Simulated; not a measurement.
# The cost of calculations on LaSeCl

The system is a crystal of composition LaSeCl. A relaxation of cell and atoms at the r²SCAN+rVV10 level (6 atoms, 6×6×6 k mesh) needed 1.9 min, on 2 threads of an Arm Neoverse V2. Every run below took under five minutes.

Starting cell: 6 atoms, space group R-3m, edges of 8.411 Å, angles of 34.2°, 27.96 Å³ per atom. Relaxation of cell and atoms, run with an electronic-structure code. Settings: plane waves to 500 eV with PAW; a 6×6×6 k mesh; no spin polarisation. r²SCAN+rVV10 took 1.9 min on 2 threads of an Arm Neoverse V2. Result: relaxed volume 28.76 Å³/atom, gap 2.98 eV.

Starting cell: 6 atoms, space group R-3m, edges of 8.316 Å, angles of 33.1°, 25.41 Å³ per atom. Relaxation of cell and atoms, run with an electronic-structure code. Further output: fields on a grid. Settings: plane waves to 420 eV with PAW; a 6×6×6 k mesh; no spin polarisation. PBEsol took 60 s on 2 threads of an Arm Neoverse V2. Result: relaxed volume 27.96 Å³/atom, gap 2.61 eV.

The r²SCAN+rVV10 run was launched with `dft run input.yaml --threads 2 --pin off --max-ram 2211MiB --backend cpu --events-out ev --progress --plain --runs-dir out`.

Times are wall-clock times, each measured once on a shared host, where other jobs can slow it. The program was a development build of December 2026, and later builds may differ in speed. Gaps are read on the k mesh, which can miss the band edges. The results hold for the settings shown, and need not be converged.
